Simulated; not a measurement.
# Timings for CH6LiSi2: HF and r²SCAN

CH6LiSi2 (SMILES C[SiH+][Li-][SiH2+]) has 10 atoms, and is taken here with a charge of +1 and with spin multiplicity 1. A run at the r²SCAN-D4/def2-SVP level (89 basis functions) finished in 1.9 s, on 2 threads of an Arm Neoverse V1. Every run below took under ten seconds.

Neighbour distances: Si–C 1.90 Å, Li–Si 2.60 to 2.61 Å, Si–H 1.48 Å, C–H 1.09 Å. Single points, computed with an electronic-structure code. Each one ran with 2 threads of an Arm Neoverse V1.
- r²SCAN-D4 (def2-SVP, 89 functions; no search from other starts): 1.9 s; energy −627.58631 hartree
- HF (STO-3G, 34 functions): 0.12 s; energy −619.29859 hartree

No ratio is drawn from the two times, since the runs differ in settings.

The r²SCAN-D4/def2-SVP run was launched with `dft run input.yaml --threads 2 --pin off --max-ram 4350MiB --events-out events.jsonl --progress --plain --runs-dir runs`.

Times are wall-clock times, each measured once on a shared host, where other jobs can slow it. The times of the program are those of a development build of December 2026. Unless noted, its times include a search for a lower state from other starts. Results belong to these settings; their convergence is not shown here.
